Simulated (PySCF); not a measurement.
How long does B3LYP take for C3H4FO2?

C3H4FO2 (SMILES C=C(F)C(O)=[OH+]) has 10 atoms, and is taken here with a charge of +1 and with spin multiplicity 1. A run at the B3LYP-D3(BJ)/def2-TZVP level (210 basis functions) took 13 s in PySCF, on 1 thread of an Intel Xeon at 2.7 GHz.

Neighbour distances include: C–F 1.33 Å, C–O 1.27 to 1.28 Å, C–C 1.34 to 1.45 Å, O–H 0.98 Å. TDDFT calculation with polarisability, run with PySCF 2.14.0 (with in-house routines). Settings: def2-SVPD (161 functions); density fitting. PBE0 (6 singlets) took 22 s on 1 thread of an Intel Xeon at 2.7 GHz. Result: lowest singlet excitation 5.30 eV, HOMO–LUMO gap 5.69 eV.

The geometry is the same as above. Single point, run with PySCF 2.14.0 (with in-house routines). Settings: def2-TZVP (210 functions); density fitting. B3LYP-D3(BJ) took 13 s on 1 thread of an Intel Xeon at 2.7 GHz. Result: energy −366.88135 hartree, HOMO–LUMO gap 5.26 eV.

Each time is the wall time of a single run on a shared host, where other jobs can slow it. The results hold for the settings shown, and need not be converged.
